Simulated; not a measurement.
The cost of calculations on C4H2F3N

C4H2F3N (SMILES C=C(C#N)C(F)(F)F) has 10 atoms, and is taken here as neutral and with spin multiplicity 1. A run at the CCSD(T)/def2-SVP level (122 basis functions) needed 29 s, on 2 threads of an Intel Xeon at 2.7 GHz. Every run below took under a minute.

Neighbour distances: C–F 1.33 Å, C–N 1.16 Å, C–C 1.34 to 1.51 Å, C–H 1.09 Å. Single points, computed with an electronic-structure code. Each one ran with 2 threads of an Intel Xeon at 2.7 GHz.

Method   Basis                       Energy (hartree)  Correlation energy (hartree)  Wall time  Notes
MP2      def2-TZVPP (276 functions)  −507.13201        −1.54152                      13 s       8 frozen orbitals
CCSD(T)  def2-SVP (122 functions)    −506.25806        −1.27792                      29 s       8 frozen orbitals

No cost ratio is given, since the runs differ in settings.

Another geometry was used too. Neighbour distances: C–F 1.34 Å, C–N 1.14 Å, C–C 1.33 to 1.51 Å, C–H 1.08 Å. Single point, run with an electronic-structure code. Settings: def2-SVP (122 functions); no search from other starts. r²SCAN-D4 took 1.2 s on 2 threads of an Intel Xeon 6975P-C (Granite Rapids). Result: energy −507.24352 hartree, HOMO–LUMO gap 5.04 eV.

The CCSD(T)/def2-SVP run was launched with:
    dft run input.yaml --threads 2 --pin off --max-ram 4350MiB --events-out events.jsonl --progress --plain --runs-dir runs

Times are wall-clock times, each measured once on a shared host, where other jobs can slow it. The times of the program are those of a development build of December 2026. Unless noted, its times include a search for a lower state from other starts. Results belong to these settings; their convergence is not shown here.
